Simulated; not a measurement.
# C3H2FMg at 2 levels of theory: results, times and hardware

C3H2FMg has 7 atoms, and is taken here with a charge of −1 and with spin multiplicity 1. A run at the r²SCAN-D4/def2-SVPD level (120 basis functions) needed 0.80 s, on 2 threads of an AMD EPYC 9B45 (Zen 5). Every run below took under ten seconds.

Neighbour distances: Mg–F 1.77 Å, Mg–C 2.05 Å, C–C 1.42 to 1.51 Å, C–H 1.10 Å. Single points, run with an electronic-structure code. Hardware for each run: 2 threads of an AMD EPYC 9B45 (Zen 5).
- r²SCAN-D4 (def2-SVPD, 120 functions; no search from other starts): 0.80 s; energy −415.03481 hartree
- HF (STO-3G, 31 functions): 0.08 s; energy −408.20403 hartree

No ratio is drawn from the two times, since the runs differ in settings.

The r²SCAN-D4/def2-SVPD run was launched with `dft run input.yaml --threads 2 --pin off --max-ram 4350MiB --events-out events.jsonl --progress --plain --runs-dir runs`.

Times are wall-clock times, each measured once on a host shared with other jobs, which makes it rough. The program was a development build of December 2026, and later builds may differ in speed. Unless noted, its times include a search for a lower state from other starts. The results hold for the settings shown, and need not be converged.
